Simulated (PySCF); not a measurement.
# The cost of calculations on C2H8GeOS

C2H8GeOS (SMILES SCC[O][GeH3]) has 13 atoms, and is taken here as neutral and with spin multiplicity 1. An NMR calculation at the PBE0/pcSseg-1 level (156 basis functions) needed 18 s in PySCF, on 1 thread of an Arm Neoverse V2. Every run below took under a minute.

Neighbour distances include: Ge–O 1.75 Å, C–S 1.82 Å, C–O 1.41 Å, C–C 1.52 Å. NMR calculations with field gradients, run with PySCF 2.14.0 (with in-house routines). Settings: density fitting.

| Method | Basis | Mean C shielding (ppm) | Mean H shielding (ppm) | HOMO–LUMO gap (eV) | Wall time | Hardware | Notes |
| --- | --- | --- | --- | --- | --- | --- | --- |
| B97-2 | aug-cc-pVDZ (204 functions) | 143.4 | 27.97 | 6.49 | 23 s | 1 thread, AMD EPYC 7R13 (Zen 3) | continuum solvent, dichloromethane |
| PBE0 | pcSseg-1 (156 functions) | 132.3 | 27.99 | 6.95 | 18 s | 1 thread, Arm Neoverse V2 | also fields on a grid |

No cost ratio is given, since the runs differ in hardware and settings.

Times are wall-clock times, each measured once on a host shared with other jobs, which makes it rough. The results hold for the settings shown, and need not be converged.
